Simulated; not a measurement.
# CH2Si2Sn at 2 levels of theory: results, times and hardware

CH2Si2Sn (SMILES C1#[Si][SnH]=[SiH]1) has 6 atoms, and is taken here as neutral and with spin multiplicity 1. A run at the r²SCAN-D4/def2-SVP level (86 basis functions) took 2.7 s, on 1 thread of an Arm Neoverse V2.

Neighbour distances: Sn–Si 2.53 to 2.91 Å, Si–C 1.77 to 1.79 Å, Sn–H 1.85 Å, Si–H 1.47 Å. Single points, run with an electronic-structure code. Hardware for each run: 1 thread of an Arm Neoverse V2.

| Method | Basis | Energy (hartree) | Wall time | Notes |
| --- | --- | --- | --- | --- |
| r²SCAN-D4 | def2-SVP (86 functions) | −832.26347 | 2.7 s | no search from other starts; core potential |
| HF | STO-3G (52 functions) | −6572.84609 | 0.80 s |  |

No ratio is drawn from the two times, since the runs differ in settings.

The r²SCAN-D4/def2-SVP run was launched with `dft run input.yaml --threads 1 --pin off --max-ram 2610MiB --events-out events.jsonl --progress --plain --runs-dir runs`.

Each time is the wall time of a single run on a shared host, where other jobs can slow it. The times of the program are those of a development build of December 2026. Unless noted, its times include a search for a lower state from other starts. The results hold for the settings shown, and need not be converged.
